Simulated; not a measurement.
# BaSn at 2 levels of theory: results, times and hardware

The system is a crystal of composition BaSn. A relaxation of cell and atoms at the r²SCAN level (2 atoms, 4×4×4 k mesh) needed 15 s, on 1 thread of an Arm Neoverse V1.

Starting cell: 2 atoms, space group Fm-3m, edges of 4.791 Å, angles of 60°, 38.87 Å³ per atom. Relaxations of cell and atoms, computed with an electronic-structure code. Settings: a 4×4×4 k mesh; no spin polarisation.
- PBE (plane waves to 420 eV with PAW): 4.1 s on 1 thread of an Arm Neoverse V2; relaxed volume 45.70 Å³/atom, no gap
- r²SCAN (plane waves to 500 eV with PAW): 15 s on 1 thread of an Arm Neoverse V1; relaxed volume 45.76 Å³/atom, no gap

No ratio is drawn from the two times, since the runs differ in hardware and settings.

The r²SCAN run was launched with `dft run input.yaml --threads 1 --pin off --max-ram 3072MiB --backend cpu --events-out ev --progress --plain --runs-dir out`.

Times are wall-clock times, each measured once on a shared host, where other jobs can slow it. The times of the program are those of a development build of December 2026. The results hold for the settings shown, and need not be converged.
